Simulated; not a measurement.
# CuSiPF: results and run times by method

CuSiPF (SMILES F[Si](=[P])[Cu]) has 4 atoms, and is taken here as neutral and with spin multiplicity 2. A run at the CCSD(T)/def2-SVP level (81 basis functions) finished in 46 s, on 1 thread of an Intel Xeon at 2.7 GHz. Every run below took under five minutes.

Neighbour distances: Cu–Si 2.20 Å, Si–P 2.10 Å, Si–F 1.66 Å. Single points, computed with an electronic-structure code. Settings: unrestricted. Hardware for each run: 1 thread of an Intel Xeon at 2.7 GHz.
- PBE0 (def2-TZVPD, 174 functions; also forces): 31 s; energy −2370.70504 hartree, dipole 5.14 D
- MP2 (def2-TZVPP, 179 functions; 16 frozen orbitals): 2.6 min; energy −2369.45441 hartree, correlation energy −1.32496 hartree
- CCSD(T) (def2-SVP, 81 functions; 16 frozen orbitals): 46 s; energy −2368.29792 hartree, correlation energy −0.75315 hartree

No ratio to PBE0/def2-TZVPD is drawn for MP2/def2-TZVPP or CCSD(T)/def2-SVP, since the runs differ in settings. ⟨S²⟩ of the unrestricted determinant reaches 1.09, against 0.75 for a pure spin state.

The CCSD(T)/def2-SVP run was launched with `dft run input.yaml --threads 1 --pin off --max-ram 2610MiB --events-out events.jsonl --progress --plain --runs-dir runs`.

Each time is the wall time of a single run on a host shared with other jobs, which makes it rough. The times of the program are those of a development build of December 2026. Unless noted, its times include a search for a lower state from other starts. Results belong to these settings; their convergence is not shown here.
